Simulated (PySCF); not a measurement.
# Timings for CH4P: HF, CCSD(T) and more

CH4P (SMILES C=[PH2+]) has 6 atoms, and is taken here with a charge of +1 and with spin multiplicity 1. A run at the CCSD(T)/ma-def2-TZVP level (100 basis functions) finished in 15 s in PySCF, on 1 thread of an Arm Neoverse V1. Every run below took under a minute.

Neighbour distances: C–P 1.63 Å, P–H 1.41 Å, C–H 1.10 Å. Single points, run with PySCF 2.14.0 (with in-house routines). Hardware for each run: 1 thread of an Arm Neoverse V1.
- HF (ma-def2-TZVP, 100 functions; density fitting): 0.33 s; energy −380.63922 hartree, HOMO–LUMO gap 12.14 eV
- PBE0-D3(BJ) (def2-TZVP, 92 functions; density fitting): 0.93 s; energy −381.36228 hartree, HOMO–LUMO gap 6.26 eV
- MP2 (ma-def2-TZVP, 100 functions; 6 frozen orbitals): 1.4 s; energy −380.93584 hartree, correlation energy −0.29659 hartree
- CCSD(T) (ma-def2-TZVP, 100 functions; 6 frozen orbitals): 15 s; energy −380.98495 hartree, correlation energy −0.34570 hartree

No ratio to HF/ma-def2-TZVP is drawn for PBE0-D3(BJ)/def2-TZVP, MP2/ma-def2-TZVP or CCSD(T)/ma-def2-TZVP, since the runs differ in settings. MP2/ma-def2-TZVP gives 86 % of the correlation energy of CCSD(T)/ma-def2-TZVP.

Times are wall-clock times, each measured once on a shared host, where other jobs can slow it. The results hold for the settings shown, and need not be converged.
